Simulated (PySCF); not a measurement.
# What ωB97X-D and PBE0 cost for C7H8FN

C7H8FN (SMILES N#CC1=CCCC(F)C1) has 17 atoms, and is taken here as neutral and with spin multiplicity 1. An NMR calculation at the PBE0/pcSseg-1 level (193 basis functions) needed 91 s in PySCF, on 1 thread of an Intel Xeon at 2.5 GHz. Every run below took under five minutes.

Neighbour distances: C–F 1.38 Å, C–N 1.16 Å, C–C 1.35 to 1.52 Å, C–H 1.09 to 1.11 Å. TDDFT calculation with polarisability, run with PySCF 2.14.0 (with in-house routines). Settings: def2-SVPD (247 functions); density fitting; continuum solvent, acetonitrile. ωB97X-D (6 singlets) took 1.8 min on 1 thread of an Intel Xeon at 2.5 GHz. Result: lowest singlet excitation 5.94 eV, HOMO–LUMO gap 9.95 eV.

The geometry is the same as above. NMR calculation with field gradients, computed with PySCF 2.14.0 (with in-house routines). Settings: pcSseg-1 (193 functions); density fitting; continuum solvent, acetonitrile. PBE0 took 91 s on 1 thread of an Intel Xeon at 2.5 GHz. Result: mean C shielding 101.0 ppm, mean H shielding 28.06 ppm, HOMO–LUMO gap 6.43 eV.

Times are wall-clock times, each measured once on a shared host, where other jobs can slow it. Results belong to these settings; their convergence is not shown here.
